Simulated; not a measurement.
How long does CCSD(T) take for Si2H5O?

Si2H5O has 8 atoms, and is taken here as neutral and with spin multiplicity 2. A run at the CCSD(T)/def2-SVP level (75 basis functions) finished in 12 s, on 1 thread of an Intel Xeon Platinum 8259CL (Cascade Lake). Every run below took under a minute.

Neighbour distances: Si–Si 2.39 Å, Si–O 1.63 Å, Si–H 1.49 to 1.50 Å. Single points, run with an electronic-structure code. Settings: def2-TZVP (135 functions); unrestricted. Each run used 1 thread of an Arm Neoverse V2.

Method  Energy (hartree)  Wall time
PBE     −656.83153        8.1 s
HF      −655.66600        13 s
B3LYP   −657.26657        11 s

No ratio to PBE is drawn for B3LYP, since the runs differ in settings.

Another geometry was used too. Neighbour distances: Si–Si 2.40 Å, Si–O 1.62 Å, Si–H 1.49 to 1.50 Å. Single points, run with an electronic-structure code. Settings: unrestricted. Each run used 1 thread of an Intel Xeon Platinum 8259CL (Cascade Lake).

Method   Basis                       Energy (hartree)  Correlation energy (hartree)  Wall time  Notes
MP2      def2-TZVPP (185 functions)  −656.10929        −0.44610                      18 s       11 frozen orbitals
CCSD(T)  def2-SVP (75 functions)     −655.77125        −0.41805                      12 s       11 frozen orbitals

No cost ratio is given, since the runs differ in settings.

The CCSD(T)/def2-SVP run was launched with:
    dft run input.yaml --threads 1 --pin off --max-ram 2610MiB --events-out events.jsonl --progress --plain --runs-dir runs

Times are wall-clock times, each measured once on a host shared with other jobs, which makes it rough. The program was a development build of December 2026, and later builds may differ in speed. Unless noted, its times include a search for a lower state from other starts. The results hold for the settings shown, and need not be converged.
